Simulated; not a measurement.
# How long does r²SCAN take for Sn11Ge53?

The system is a periodic cell of composition Sn11Ge53. A run at the r²SCAN level (128 atoms, 1×1×1 k mesh) finished in 20 s, on one NVIDIA GB300 GPU and 8 threads of an Arm Neoverse V2. Every run below took under a minute.

Cell: 128 atoms, space group P1, edges of 16.479 Å, angles of 60°, 24.72 Å³ per atom. Single points with forces, populations and analysis of states, computed with an electronic-structure code. Settings: a 1×1×1 k mesh; no spin polarisation. Each one ran with one NVIDIA GB300 GPU and 8 threads of an Arm Neoverse V2.
- PBE (plane waves to 420 eV with PAW): 11 s; gap 0.02 eV, largest force 0.352 eV/Å
- r²SCAN (plane waves to 500 eV with PAW): 20 s; gap 0.03 eV, largest force 0.262 eV/Å

No cost ratio is given, since the runs differ in settings.

The r²SCAN run was launched with `dft run in.yaml --threads 8 --pin off --max-ram 118750MiB --runs-dir r --events-out ev --progress --plain --backend cuda --devices 0,`.

Each time is the wall time of a single run on a shared host, where other jobs can slow it. Other jobs may have used the GPU too. The times of the program are those of a development build of December 2026. Gaps are read on the k mesh, which can miss the band edges. The results hold for the settings shown, and need not be converged.
